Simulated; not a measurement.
# What PBE and CCSD(T) cost for CH4AlBO

CH4AlBO has 8 atoms, and is taken here as neutral and with spin multiplicity 1. A run at the CCSD(T)/def2-TZVPP level (191 basis functions) took 39 s, on 2 threads of an Arm Neoverse V1. Every run below took under a minute.

Neighbour distances include: Al–C 1.90 Å, B–O 1.31 Å, B–C 1.38 Å, Al–H 1.59 Å. Single points, computed with an electronic-structure code. Settings: def2-TZVPP (191 functions). Each one ran with 2 threads of an Arm Neoverse V1.
- PBE-D4: 1.8 s; energy −382.76876 hartree
- r²SCAN-D4: 3.7 s; energy −382.97557 hartree
- B3LYP-D4: 2.9 s; energy −383.12306 hartree
- PBE0-D4: 2.7 s; energy −382.80119 hartree, HOMO–LUMO gap 5.96 eV
- ωB97M-V: 8.5 s; energy −383.00930 hartree
- CCSD(T) (8 frozen orbitals): 39 s; energy −382.35595 hartree, correlation energy −0.62210 hartree

At the same numerical settings on the same kind of machine, r²SCAN-D4 took about 2.1 times as long as PBE-D4, ωB97M-V about 4.7 times and CCSD(T) about 21 times.

The CCSD(T) run was launched with `dft run in.yaml --threads 2 --pin off --events-out ev --progress --plain --max-ram 4352MiB`.

Times are wall-clock times, each measured once on a shared host, where other jobs can slow it. The program was a development build of December 2026, and later builds may differ in speed. Unless noted, its times include a search for a lower state from other starts. The results hold for the settings shown, and need not be converged.
